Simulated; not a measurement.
# How long does CCSD(T) take for C4H8Cl?

C4H8Cl (SMILES C[C+](C)CCl) has 13 atoms, and is taken here with a charge of +1 and with spin multiplicity 1. A run at the CCSD(T)/def2-SVP level (114 basis functions) finished in 22 s, on 2 threads of an Arm Neoverse N1.

Neighbour distances: C–Cl 1.83 Å, C–C 1.47 to 1.48 Å, C–H 1.10 to 1.11 Å. Single points, run with an electronic-structure code. Each one ran with 2 threads of an Arm Neoverse N1.

| Method | Basis | Energy (hartree) | Correlation energy (hartree) | Wall time | Notes |
| --- | --- | --- | --- | --- | --- |
| MP2 | def2-TZVPP (278 functions) | −616.26396 | −0.84910 | 13 s | 9 frozen orbitals |
| CCSD(T) | def2-SVP (114 functions) | −615.84800 | −0.76640 | 22 s | 9 frozen orbitals |

No ratio is drawn from the two times, since the runs differ in settings.

Another geometry was used too. Neighbour distances: C–Cl 1.88 Å, C–C 1.47 to 1.49 Å, C–H 1.10 to 1.11 Å. Single point, run with an electronic-structure code. Settings: def2-SVPD (171 functions). PBE0 took 5.4 s on 2 threads of an Intel Xeon at 2.5 GHz (Skylake/Cascade Lake). Result: energy −616.51985 hartree.

The CCSD(T)/def2-SVP run was launched with `dft run input.yaml --threads 2 --pin off --max-ram 4350MiB --events-out events.jsonl --progress --plain --runs-dir runs`.

Times are wall-clock times, each measured once on a shared host, where other jobs can slow it. The times of the program are those of a development build of December 2026. Unless noted, its times include a search for a lower state from other starts. Results belong to these settings; their convergence is not shown here.
